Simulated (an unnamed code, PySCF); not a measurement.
What r²SCAN cost for C3H12NPSi

C3H12NPSi (SMILES CCN(C)[SiH2]P) has 18 atoms, and is taken here as neutral and with spin multiplicity 1.

Neighbour distances include: Si–P 2.24 Å, Si–N 1.72 Å, C–N 1.44 to 1.45 Å, C–C 1.53 Å. Single points, run with the unnamed code. Hardware for each run: 2 threads of an Intel Xeon at 2.7 GHz.

Method     Basis                     Energy (hartree)  HOMO–LUMO gap (eV)  Wall time  Notes
r²SCAN-D4  def2-SVP (152 functions)  −806.65654        5.32                3.9 s      no search from other starts
HF         STO-3G (50 functions)     −795.49009        –                   0.65 s

No ratio is drawn from the two times, since the runs differ in settings.

Another geometry was used too. Neighbour distances include: Si–P 2.24 Å, Si–N 1.72 Å, C–N 1.44 Å, C–C 1.53 Å. NMR calculation with field gradients, run with PySCF 2.14.0 (with in-house routines). Settings: pcSseg-1 (176 functions); density fitting; PBE0. Result: mean C shielding 152.2 ppm, mean H shielding 29.27 ppm, HOMO–LUMO gap 6.88 eV.

The r²SCAN-D4/def2-SVP run was launched with:
    dft run input.yaml --threads 2 --pin off --max-ram 5220MiB --events-out events.jsonl --progress --plain --runs-dir runs

Each time is the wall time of a single run on a host shared with other jobs, which makes it rough. The times of the unnamed code are those of a development build of December 2026. Unless noted, its times include a search for a lower state from other starts. Results belong to these settings; their convergence is not shown here.
